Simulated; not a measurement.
# How long does RPA@PBE take for Be5H18O5?

Be5H18O5 has 28 atoms, and is taken here as neutral and with spin multiplicity 1. A run at the RPA@PBE/def2-TZVP level (358 basis functions) needed 9.5 s, on 4 threads of an AMD EPYC 9R45 (Zen 5), building on an earlier run.

Neighbour distances include: Be–O 1.57 to 1.80 Å, Be–Be 2.18 Å, O–H 0.97 to 1.08 Å, Be–H 1.36 to 1.50 Å. No bond of normal length joins Be4H10O4, BeH4O, H2 and H2, which come within 1.19 Å. Single points, run with an electronic-structure code. Settings: no search from other starts. Each one ran with 4 threads of an AMD EPYC 9R45 (Zen 5).

| Method | Basis | Energy (hartree) | Correlation energy (hartree) | HOMO–LUMO gap (eV) | Dipole (D) | Wall time | Notes |
| --- | --- | --- | --- | --- | --- | --- | --- |
| PBE-D4 | def2-TZVP (358 functions) | −460.53139 | – | 4.45 | 2.64 | 3.6 s | started from an earlier run; also forces |
| r²SCAN-D4 | def2-TZVP (358 functions) | −460.88547 | – | 5.34 | – | 4.2 s | started from an earlier run |
| HF | 6-31G (126 functions) | −458.06331 | – | 13.50 | – | 0.65 s |  |
| B3LYP-D4 | def2-TZVP (358 functions) | −461.23133 | – | 6.04 | – | 4.8 s | started from an earlier run |
| PBE0-D4 | def2-TZVP (358 functions) | −460.57604 | – | 6.52 | – | 4.8 s | started from an earlier run |
| ωB97M-V | def2-TZVP (358 functions) | −460.90941 | – | 9.86 | – | 12 s | started from an earlier run |
| MP2 | def2-TZVP (358 functions) | −460.13197 | −1.75129 | – | – | 6.0 s | 5 frozen orbitals; started from an earlier run |
| RPA@PBE | def2-TZVP (358 functions) | −461.20815 | −2.92591 | – | – | 9.5 s | 5 frozen orbitals; started from an earlier run |

No ratio to PBE-D4/def2-TZVP is drawn for the higher levels, since the runs differ in settings.

The RPA@PBE/def2-TZVP run was launched with `dft run in.yaml --threads 4 --pin off --events-out ev --progress --plain --max-ram 4787MiB`.

Each time is the wall time of a single run on a shared host, where other jobs can slow it. The times of the program are those of a development build of December 2026. Results belong to these settings; their convergence is not shown here.
